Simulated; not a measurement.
YbIr4: results and run times by method

The system is a crystal of composition YbIr4. A run at the r²SCAN level (5 atoms, 6×6×8 k mesh) took 22 s, on 1 thread of an AMD EPYC 9R45 (Zen 5). Every run below took under a minute.

Cell: 5 atoms, space group P-6m2, edges of 5.224, 5.224 and 4.077 Å, angles of 90°, 90° and 120°, 19.27 Å³ per atom. Single points with forces and stress, run with an electronic-structure code. Settings: a 6×6×8 k mesh; no spin polarisation. Hardware for each run: 1 thread of an AMD EPYC 9R45 (Zen 5).

Method  Basis        Gap (eV)  Pressure (GPa)  Largest force (eV/Å)  Wall time  Notes
PBE     PAW, 420 eV  none      0.0             0.002                 50 s       also bands on a path, DOS, Bader charges, populations and fields on a grid
r²SCAN  PAW, 500 eV  none      −4.4            0.067                 22 s

No cost ratio is given, since the runs differ in settings.

The r²SCAN run was launched with:
    dft run input.yaml --threads 1 --pin off --max-ram 2560MiB --backend cpu --events-out ev --progress --plain --runs-dir out

Times are wall-clock times, each measured once on a shared host, where other jobs can slow it. The times of the program are those of a development build of December 2026. The results hold for the settings shown, and need not be converged.
